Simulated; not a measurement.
# SeO at 11 levels of theory: results, times and hardware

SeO has 2 atoms, and is taken here with a charge of +1 and with spin multiplicity 2. A run at the CCSDT(Q)/cc-pVDZ level (41 basis functions) finished in 49 s, on 1 thread of an AMD EPYC. Every run below took under a minute.

Neighbour distances: Se–O 1.63 Å. Single points, computed with an electronic-structure code. Settings: cc-pVDZ (41 functions). Hardware for each run: 1 thread of an AMD EPYC.

| Method | Energy (hartree) | Correlation energy (hartree) | Wall time | Notes |
| --- | --- | --- | --- | --- |
| PBE | −2475.89783 | – | 3.2 s | unrestricted |
| B97M-V | −2475.85267 | – | 13 s | unrestricted |
| r²SCAN | −2476.26814 | – | 8.5 s | unrestricted; also forces |
| HF | −2474.27702 | – | 7.0 s | unrestricted |
| B3LYP | −2476.35007 | – | 6.0 s | unrestricted |
| CAM-B3LYP | −2476.40900 | – | 7.5 s | unrestricted |
| ωB97M-V | −2476.16200 | – | 18 s | unrestricted; also forces |
| B2PLYP | −2475.83020 | – | 15 s | 15 frozen orbitals; unrestricted |
| MP2 | −2474.50825 | −0.23122 | 17 s | 15 frozen orbitals; unrestricted; also forces |
| RPA@PBE | −2474.68967 | −0.48004 | 7.0 s | 15 frozen orbitals; unrestricted |
| CCSDT(Q) | −2474.58020 | −0.34689 | 49 s | 15 frozen orbitals; restricted open-shell |

No ratio to PBE is drawn for the higher levels, because of different settings or searches for a lower state. ⟨S²⟩ of the unrestricted determinant reaches 1.49, against 0.75 for a pure spin state.

The CCSDT(Q) run was launched with `dft run in.yaml --threads 1 --pin off --events-out ev --progress --plain --max-ram 2393MiB`.

Each time is the wall time of a single run on a shared host, where other jobs can slow it. The program was a development build of December 2026, and later builds may differ in speed. Unless noted, its times include a search for a lower state from other starts. The results hold for the settings shown, and need not be converged.
